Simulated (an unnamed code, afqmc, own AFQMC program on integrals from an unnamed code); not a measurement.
What PBE and CCSDT(Q) cost for Mg2

Mg2 has 2 atoms, and is taken here as neutral and with spin multiplicity 1. A run at the CCSDT(Q)/cc-pVQZ level (118 basis functions) finished in 25 s in the unnamed code, on 1 thread of an Intel Xeon at 2.6 GHz.

Neighbour distances: Mg–Mg 2.77 Å. Single points, computed with the unnamed code.

Method    Basis                       Energy (hartree)  Correlation energy (hartree)  Wall time  Hardware                                           Notes
PBE       cc-pVQZ (118 functions)     −399.89413        –                             3.7 s      1 thread, Intel Xeon at 2.6 GHz                    unrestricted
r²SCAN    cc-pVQZ (118 functions)     −400.07454        –                             19 s       1 thread, Intel Xeon at 2.6 GHz                    unrestricted; also forces
HF        cc-pVQZ (118 functions)     −399.20720        –                             5.5 s      1 thread, Intel Xeon at 2.6 GHz                    unrestricted
B3LYP     cc-pVQZ (118 functions)     −400.18434        –                             6.5 s      1 thread, Intel Xeon at 2.6 GHz                    unrestricted
BHLYP     cc-pVQZ (118 functions)     −400.14082        –                             7.5 s      1 thread, Intel Xeon at 2.6 GHz                    unrestricted
ωB97M-V   cc-pVQZ (118 functions)     −400.11784        –                             13 s       1 thread, Intel Xeon at 2.6 GHz                    unrestricted; also forces
PBE-QIDH  cc-pVQZ (118 functions)     −399.73466        –                             18 s       1 thread, Intel Xeon at 2.6 GHz                    10 frozen orbitals; unrestricted
RPA@PBE   cc-pVQZ (118 functions)     −399.34264        −0.15156                      6.0 s      1 thread, Intel Xeon at 2.6 GHz                    10 frozen orbitals; unrestricted
CCSD(T)   cc-pVQZ (118 functions)     −399.28323        −0.08104                      12 s       1 thread, Intel Xeon at 2.6 GHz                    10 frozen orbitals; also forces
CCSD(T)   def2-QZVPP (126 functions)  −399.28292        −0.08020                      6.5 s      1 × NVIDIA H100 + 1 thread, AMD EPYC 7R13 (Zen 3)  10 frozen orbitals
CCSDT     6-31G* (38 functions)       −399.25762        −0.09300                      6.0 s      1 thread, Intel Xeon at 2.6 GHz                    2 frozen orbitals; no search from other starts
CCSDT(Q)  cc-pVQZ (118 functions)     −399.28408        −0.08189                      25 s       1 thread, Intel Xeon at 2.6 GHz                    10 frozen orbitals
full CI   cc-pVDZ (36 functions)      −399.26701        –                             2.1 s      1 thread, Arm Neoverse V2                          10 frozen orbitals

No ratio to PBE/cc-pVQZ is drawn for the higher levels, because of different hardware or settings or searches for a lower state. ⟨S²⟩ of the unrestricted determinant reaches 0.57, against 0.00 for a pure spin state. CCSDT(Q)/cc-pVQZ lies 0.85 millihartree below CCSD(T)/cc-pVQZ.

The geometry is the same as above. Single point, computed with afqmc (an in-house AFQMC program). Settings: cc-pVDZ (36 functions); 4 correlated electrons; integrals made beforehand. AFQMC/CISD (phaseless, with the CISD trial state; statistical error 0.10 millihartree) result: energy −399.26627 hartree.

The CCSDT(Q)/cc-pVQZ run was launched with:
    dft run in.yaml --threads 1 --pin off --events-out ev --progress --plain --max-ram 2393MiB

Each time is the wall time of a single run on a shared host, where other jobs can slow it. Other jobs may have used the GPU too. The unnamed code was a development build of December 2026, and later builds may differ in speed. Unless noted, its times include a search for a lower state from other starts. The results hold for the settings shown, and need not be converged.
